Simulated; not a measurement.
# C3H13NSiZr: results and run times by method

C3H13NSiZr has 19 atoms, and is taken here with a charge of −1 and with spin multiplicity 2. A run at the PBE0-D4/def2-TZVPD level (348 basis functions) needed 83 s, on 4 threads of an Intel Xeon 6975P-C (Granite Rapids). Every run below took under five minutes.

Neighbour distances include: Zr–Si 3.28 Å, Zr–N 2.05 Å, Zr–C 2.23 Å, Si–N 1.76 Å. Single points, computed with an electronic-structure code. Settings: def2-TZVPD (348 functions); unrestricted; no search from other starts; core potential. Each one ran with 4 threads of an Intel Xeon 6975P-C (Granite Rapids).
- PBE-D4 (started from an earlier run): 16 s; energy −513.18328 hartree
- r²SCAN-D4 (started from an earlier run): 27 s; energy −513.44176 hartree
- PBE0-D4: 83 s; energy −513.20620 hartree

No ratio to PBE-D4 is drawn for r²SCAN-D4 or PBE0-D4, because of different settings or a start from an earlier run. The highest filled level lies above zero in at least one run, where the extra charge is then held only by the finite basis.

The PBE0-D4 run was launched with `dft run in.yaml --threads 4 --pin off --events-out ev --progress --plain --max-ram 4787MiB`.

Each time is the wall time of a single run on a shared host, where other jobs can slow it. The program was a development build of December 2026, and later builds may differ in speed. The results hold for the settings shown, and need not be converged.
